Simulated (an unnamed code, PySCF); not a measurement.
# CH7AlSiSn at 11 levels of theory: results, times and hardware

CH7AlSiSn (SMILES [CH3][SnH]1[AlH][SiH2]1) has 11 atoms, and is taken here as neutral and with spin multiplicity 1. A run at the CCSD(T)/def2-TZVPP level (263 basis functions) took 2.4 min in the unnamed code, on 4 threads of an Arm Neoverse V2.

Neighbour distances include: Sn–Si 2.65 Å, Al–Sn 2.64 Å, Sn–C 2.15 Å, Al–Si 2.38 Å. Single points, computed with the unnamed code. Settings: core potential. Hardware for each run: 4 threads of an Arm Neoverse V2.

| Method | Basis | Energy (hartree) | Correlation energy (hartree) | HOMO–LUMO gap (eV) | Dipole (D) | Wall time | Notes |
| --- | --- | --- | --- | --- | --- | --- | --- |
| PBE-D4 | def2-TZVPP (263 functions) | −788.18179 | – | 2.17 | 0.93 | 2.5 s | also forces |
| r²SCAN-D4 | def2-TZVPP (263 functions) | −788.52664 | – | 2.46 | 0.93 | 5.0 s | also forces |
| PBE0-D4 | def2-TZVPP (263 functions) | −788.25064 | – | 3.67 | – | 2.9 s |  |
| ωB97M-V | def2-TZVPP (263 functions) | −788.39263 | – | 7.11 | 0.96 | 13 s | also forces |
| ωB97X-V | def2-TZVPP (263 functions) | −788.40245 | – | 7.48 | – | 8.5 s |  |
| B2PLYP | def2-TZVPP (263 functions) | −788.02697 | – | – | – | 6.0 s | 15 frozen orbitals |
| MP2 | def2-QZVPP (489 functions) | −787.08711 | −0.95131 | – | – | 19 s | 15 frozen orbitals |
| CCSD(T) | def2-TZVPP (263 functions) | −786.90213 | −0.78496 | – | – | 2.4 min | 15 frozen orbitals |

With matching settings and hardware, r²SCAN-D4/def2-TZVPP took about 2.0 times as long as PBE-D4/def2-TZVPP, and ωB97M-V/def2-TZVPP about 5.0 times. No ratio to PBE-D4/def2-TZVPP is drawn for the other higher levels, since the runs differ in settings.

The geometry is the same as above. Single points, computed with PySCF 2.14.0. Settings: core potential. Hardware for each run: 1 thread of an Intel Xeon at 2.7 GHz.

| Method | Basis | Energy (hartree) | Correlation energy (hartree) | HOMO–LUMO gap (eV) | Dipole (D) | Notes |
| --- | --- | --- | --- | --- | --- | --- |
| TPSS | def2-TZVP (197 functions) | −788.49984 | – | 2.34 | 0.95 | also forces |
| HF | def2-SVP (111 functions) | −785.87729 | – | 8.16 | 1.09 | also forces |
| PBE0 | def2-SVP (111 functions) | −788.00211 | – | 3.67 | 0.98 | also forces |
| CCSD(T) | def2-SVP (111 functions) | −786.37551 | −0.49822 | – | – | 15 frozen orbitals |

No ratio to TPSS/def2-TZVP is drawn for PBE0/def2-SVP or CCSD(T)/def2-SVP, since the runs differ in settings.

The CCSD(T)/def2-TZVPP run was launched with `dft run in.yaml --threads 4 --pin off --events-out ev --progress --plain --max-ram 10444MiB`.

Times are wall-clock times, each measured once on a shared host, where other jobs can slow it. The times of the unnamed code are those of a development build of December 2026. Unless noted, its times include a search for a lower state from other starts. The results hold for the settings shown, and need not be converged.
